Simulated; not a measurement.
# How long does CCSD(T) take for Ga2S3?

Ga2S3 has 5 atoms, and is taken here as neutral and with spin multiplicity 1. A run at the CCSD(T)/def2-TZVP level (207 basis functions) took 77 s, on 4 threads of an Intel Xeon Platinum 8375C (Ice Lake), building on an earlier run.

Neighbour distances: Ga–S 2.02 to 2.21 Å. Single points, computed with an electronic-structure code. Settings: no search from other starts. Hardware for each run: 4 threads of an Intel Xeon Platinum 8375C (Ice Lake).

| Method | Basis | Energy (hartree) | Correlation energy (hartree) | HOMO–LUMO gap (eV) | Dipole (D) | Wall time | Notes |
| --- | --- | --- | --- | --- | --- | --- | --- |
| PBE-D4 | def2-TZVP (207 functions) | −5043.37552 | – | 2.69 | – | 2.0 s | started from an earlier run |
| r²SCAN-D4 | def2-TZVP (207 functions) | −5044.35316 | – | 3.10 | – | 4.1 s | started from an earlier run |
| HF | 6-31G (93 functions) | −5038.42217 | – | 9.46 | – | 1.1 s |  |
| BHLYP-D4 | def2-TZVP (207 functions) | −5044.39841 | – | 6.27 | – | 4.7 s | started from an earlier run |
| PBE0-D4 | def2-TZVP (207 functions) | −5043.53495 | – | 4.53 | 3.65 | 6.5 s | started from an earlier run; also forces |
| ωB97X-V | def2-TZVP (207 functions) | −5043.89499 | – | 8.70 | – | 8.5 s | started from an earlier run |
| RPA@PBE | def2-TZVP (207 functions) | −5040.59981 | −1.45134 | – | – | 5.0 s | 33 frozen orbitals; started from an earlier run |
| CCSD(T) | def2-TZVP (207 functions) | −5040.24691 | −0.99744 | – | – | 77 s | 33 frozen orbitals; started from an earlier run |

No ratio to PBE-D4/def2-TZVP is drawn for the higher levels, because of different settings or a start from an earlier run.

The CCSD(T)/def2-TZVP run was launched with `dft run in.yaml --threads 4 --pin off --events-out ev --progress --plain --max-ram 8704MiB`.

Times are wall-clock times, each measured once on a host shared with other jobs, which makes it rough. The times of the program are those of a development build of December 2026. Results belong to these settings; their convergence is not shown here.
